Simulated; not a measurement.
Timings for CH3AlOS: PBE, CCSD(T) and more

CH3AlOS has 7 atoms, and is taken here as neutral and with spin multiplicity 1. A run at the CCSD(T)/def2-TZVPP level (188 basis functions) took 52 s, on 2 threads of an Arm Neoverse V1.

Neighbour distances include: Al–S 2.19 Å, C–S 1.72 Å, Al–O 1.98 Å, Al–C 1.98 Å. Single points, run with an electronic-structure code. Settings: def2-TZVPP (188 functions). Hardware for each run: 2 threads of an Arm Neoverse V1.

Method     Energy (hartree)  Correlation energy (hartree)  HOMO–LUMO gap (eV)  Wall time  Notes
PBE-D4     −755.31057        –                             –                   2.3 s
r²SCAN-D4  −755.62905        –                             –                   4.7 s
B3LYP-D4   −755.79052        –                             –                   3.0 s
PBE0-D4    −755.36222        –                             2.89                3.1 s
ωB97M-V    −755.66665        –                             –                   11 s
CCSD(T)    −754.62122        −0.71142                      –                   52 s       12 frozen orbitals

With matching settings and hardware, r²SCAN-D4 took about 2.1 times as long as PBE-D4, ωB97M-V about 4.9 times and CCSD(T) about 23 times.

The CCSD(T) run was launched with:
    dft run in.yaml --threads 2 --pin off --events-out ev --progress --plain --max-ram 4352MiB

Times are wall-clock times, each measured once on a host shared with other jobs, which makes it rough. The program was a development build of December 2026, and later builds may differ in speed. Unless noted, its times include a search for a lower state from other starts. The results hold for the settings shown, and need not be converged.
